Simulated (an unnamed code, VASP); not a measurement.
# InP at 3 levels of theory: results, times and hardware

The system is a crystal of composition InP. A run at the HSE06 level (2 atoms, 4×4×4 k mesh) finished in 4.9 min in VASP, with 1 MPI rank on an Intel Xeon 6975P-C (Granite Rapids).

Cell: 2 atoms, space group Pm-3m, edges of 3.413 Å, angles of 90°, 19.89 Å³ per atom. Single points, computed with VASP 6.6.1.

| Method | Basis | k mesh | Gap (eV) | Pressure (GPa) | Net moment (μB) | Wall time | Hardware | Notes |
| --- | --- | --- | --- | --- | --- | --- | --- | --- |
| PBE | PAW (In_d, P), 520 eV | 8×8×8 | none | 2.1 | – | 34 s | 1 MPI rank, Intel Xeon Platinum 8259CL (Cascade Lake) | no spin polarisation |
| r²SCAN | PAW (In_d, P), 520 eV | 8×8×8 | none | 0.6 | – | 2.3 min | 1 MPI rank, Intel Xeon Platinum 8259CL (Cascade Lake) | no spin polarisation |
| HSE06 | PAW (In_d, P), 400 eV | 4×4×4 | none | −0.7 | 0.16 | 4.9 min | 1 MPI rank, Intel Xeon 6975P-C (Granite Rapids) | spin-polarised; also populations and fields on a grid |

With matching settings and hardware, r²SCAN took about 4.1 times as long as PBE. No ratio to PBE is drawn for HSE06, since the runs differ in hardware and settings. The times of r²SCAN and HSE06 include a first step with PBE, which took 26 s and 5.0 s.

Starting cell: 2 atoms, space group Pm-3m, edges of 3.737 Å, angles of 90°, 26.09 Å³ per atom. Relaxations of cell and atoms, computed with the unnamed code. Settings: a 6×6×6 k mesh; no spin polarisation. Each one ran with 1 thread of an Intel Xeon 6975P-C (Granite Rapids).

| Method | Basis | Relaxed volume (Å³/atom) | Gap (eV) |
| --- | --- | --- | --- |
| PBE | PAW, 420 eV | 20.31 | none |
| r²SCAN | PAW, 500 eV | 19.90 | none |

Each step of the HSE06 run was launched with `mpirun -np 1 vasp_std > vasp.out`.

Times are wall-clock times, each measured once on a shared host, where other jobs can slow it. The 4×4×4 mesh is coarse, and a denser one would cost more. The results hold for the settings shown, and need not be converged.
